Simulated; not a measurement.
# The cost of calculations on CH7ClOSi2

CH7ClOSi2 (SMILES [SiH3]O[SiH2]CCl) has 12 atoms, and is taken here as neutral and with spin multiplicity 3, which need not be its ground state. A run at the B97M-V/def2-TZVPD level (272 basis functions) finished in 4.4 min, on 4 threads of an Arm Neoverse V1. Every run below took under five minutes.

Neighbour distances include: C–Cl 1.79 Å, Si–O 1.63 to 1.64 Å, Si–C 1.88 Å, Si–H 1.48 to 1.49 Å. Single points, run with an electronic-structure code. Settings: restricted open-shell. Hardware for each run: 4 threads of an Arm Neoverse V1.

| Method | Basis | Energy (hartree) | Wall time | Notes |
| --- | --- | --- | --- | --- |
| revPBE-D4 | pcseg-2 (260 functions) | −1156.48516 | 3.1 s | no search from other starts; density fitting |
| B97M-V | def2-TZVPD (272 functions) | −1156.38737 | 4.4 min |  |

No cost ratio is given, since the runs differ in settings.

The B97M-V/def2-TZVPD run was launched with `dft run in.yaml --threads 4 --pin off --events-out ev --progress --plain --max-ram 10444MiB`.

Each time is the wall time of a single run on a shared host, where other jobs can slow it. The times of the program are those of a development build of December 2026. Unless noted, its times include a search for a lower state from other starts. The results hold for the settings shown, and need not be converged.
